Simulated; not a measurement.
# CuSiSbHO: results and run times by method

CuSiSbHO has 5 atoms, and is taken here with a charge of −1 and with spin multiplicity 1. A run at the CCSD(T)/def2-SVPD level (121 basis functions) needed 28 s, on 2 threads of an Intel Xeon Platinum 8488C (Sapphire Rapids). Every run below took under a minute.

Neighbour distances include: Cu–Sb 2.49 Å, Si–Sb 2.44 Å, Cu–Si 2.36 Å, Cu–O 2.11 Å. Single points, computed with an electronic-structure code. Settings: core potential. Hardware for each run: 2 threads of an Intel Xeon Platinum 8488C (Sapphire Rapids).
- PBE0 (def2-TZVPD, 196 functions; also forces): 9.3 s; energy −2245.82459 hartree, HOMO–LUMO gap 3.21 eV
- MP2 (def2-TZVPPD, 228 functions; 15 frozen orbitals): 13 s; energy −2244.29064 hartree, correlation energy −1.59937 hartree
- CCSD(T) (def2-SVPD, 121 functions; 15 frozen orbitals): 28 s; energy −2243.11274 hartree, correlation energy −0.84898 hartree

No ratio to PBE0/def2-TZVPD is drawn for MP2/def2-TZVPPD or CCSD(T)/def2-SVPD, since the runs differ in settings.

Another geometry was used too. Neighbour distances include: Cu–Sb 2.28 Å, Si–Sb 2.78 Å, Cu–Si 2.51 Å, Cu–O 1.87 Å. Single point, run with an electronic-structure code. Settings: def2-SVPD (121 functions); no search from other starts; core potential. r²SCAN-D4 took 4.5 s on 2 threads of an Intel Xeon Platinum 8488C (Sapphire Rapids). Result: energy −2245.80321 hartree, HOMO–LUMO gap 0.43 eV.

The highest filled level lies above zero in at least one run, where the extra charge is then held only by the finite basis.

The CCSD(T)/def2-SVPD run was launched with `dft run input.yaml --threads 2 --pin off --max-ram 4350MiB --events-out events.jsonl --progress --plain --runs-dir runs`.

Each time is the wall time of a single run on a shared host, where other jobs can slow it. The times of the program are those of a development build of December 2026. Unless noted, its times include a search for a lower state from other starts. Results belong to these settings; their convergence is not shown here.
